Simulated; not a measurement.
# The cost of calculations on C4H6BCl

C4H6BCl (SMILES [CH2+][C-]1[BH2-][Cl+][CH+][CH-]1) has 12 atoms, and is taken here as neutral and with spin multiplicity 1. A run at the r²SCAN-D4/def2-SVP level (118 basis functions) finished in 5.4 s, on 2 threads of an AMD EPYC (Zen 3). Every run below took under ten seconds.

Neighbour distances include: C–Cl 1.73 Å, B–Cl 1.99 Å, C–C 1.33 to 1.45 Å, B–C 1.60 Å. Single points, run with an electronic-structure code. Each one ran with 2 threads of an AMD EPYC (Zen 3).
- r²SCAN-D4 (def2-SVP, 118 functions; no search from other starts): 5.4 s; energy −640.59281 hartree, HOMO–LUMO gap 3.75 eV
- HF (STO-3G, 40 functions): 0.73 s; energy −631.96183 hartree

No ratio is drawn from the two times, since the runs differ in settings.

The r²SCAN-D4/def2-SVP run was launched with `dft run input.yaml --threads 2 --pin off --max-ram 5220MiB --events-out events.jsonl --progress --plain --runs-dir runs`.

Times are wall-clock times, each measured once on a host shared with other jobs, which makes it rough. The times of the program are those of a development build of December 2026. Unless noted, its times include a search for a lower state from other starts. The results hold for the settings shown, and need not be converged.
